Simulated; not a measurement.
# The cost of calculations on C13H24

C13H24 (SMILES C=CCCCCCCCCCC=C) has 37 atoms, and is taken here as neutral and with spin multiplicity 1. A run at the MP2/def2-SVP level (302 basis functions) took 16 s, on 4 threads of an Arm Neoverse V1, building on an earlier run. Every run below took under a minute.

Neighbour distances: C–C 1.34 to 1.54 Å, C–H 1.09 to 1.11 Å. Single points, computed with an electronic-structure code. Settings: no search from other starts. Each run used 4 threads of an Arm Neoverse V1.

| Method | Basis | Energy (hartree) | Correlation energy (hartree) | HOMO–LUMO gap (eV) | Dipole (D) | Wall time | Notes |
| --- | --- | --- | --- | --- | --- | --- | --- |
| PBE-D4 | def2-SVP (302 functions) | −508.73572 | – | 5.51 | – | 6.5 s | started from an earlier run |
| r²SCAN-D4 | def2-TZVP (547 functions) | −509.65803 | – | 5.84 | 0.42 | 30 s | started from an earlier run; also forces |
| HF | STO-3G (89 functions) | −500.21899 | – | 16.90 | – | 0.95 s |  |
| PBE0-D4 | def2-SVP (302 functions) | −508.83527 | – | 7.74 | – | 14 s | started from an earlier run |
| MP2 | def2-SVP (302 functions) | −507.68755 | −1.82770 | – | – | 16 s | 13 frozen orbitals; started from an earlier run |

No ratio to PBE-D4/def2-SVP is drawn for r²SCAN-D4/def2-TZVP, PBE0-D4/def2-SVP or MP2/def2-SVP, because of different settings or a start from an earlier run.

The MP2/def2-SVP run was launched with `dft run in.yaml --threads 4 --pin off --events-out ev --progress --plain --max-ram 6963MiB`.

Times are wall-clock times, each measured once on a shared host, where other jobs can slow it. The program was a development build of December 2026, and later builds may differ in speed. The results hold for the settings shown, and need not be converged.
